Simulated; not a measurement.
# GeN2H5F: results and run times by method

GeN2H5F (SMILES N.[NH2+]=[Ge-][F]) has 9 atoms, and is taken here as neutral and with spin multiplicity 1. A run at the r²SCAN-D4/def2-SVP level (99 basis functions) took 9.1 s, on 1 thread of an Intel Xeon at 2.5 GHz (Skylake/Cascade Lake). Every run below took under ten seconds.

Neighbour distances: Ge–F 1.87 Å, Ge–N 1.83 Å, N–H 1.01 Å. No bond of normal length joins GeNH2F and NH3, which come within 2.47 Å. Single points, run with an electronic-structure code. Hardware for each run: 1 thread of an Intel Xeon at 2.5 GHz (Skylake/Cascade Lake).

| Method | Basis | Energy (hartree) | Wall time | Notes |
| --- | --- | --- | --- | --- |
| r²SCAN-D4 | def2-SVP (99 functions) | −2288.88516 | 9.1 s | no search from other starts |
| HF | STO-3G (38 functions) | −2260.15831 | 1.4 s |  |

No cost ratio is given, since the runs differ in settings. A busy host probably lengthened the run of r²SCAN-D4/def2-SVP.

The r²SCAN-D4/def2-SVP run was launched with `dft run input.yaml --threads 1 --pin off --max-ram 2610MiB --events-out events.jsonl --progress --plain --runs-dir runs`.

Each time is the wall time of a single run on a host shared with other jobs, which makes it rough. The program was a development build of December 2026, and later builds may differ in speed. Unless noted, its times include a search for a lower state from other starts. The results hold for the settings shown, and need not be converged.
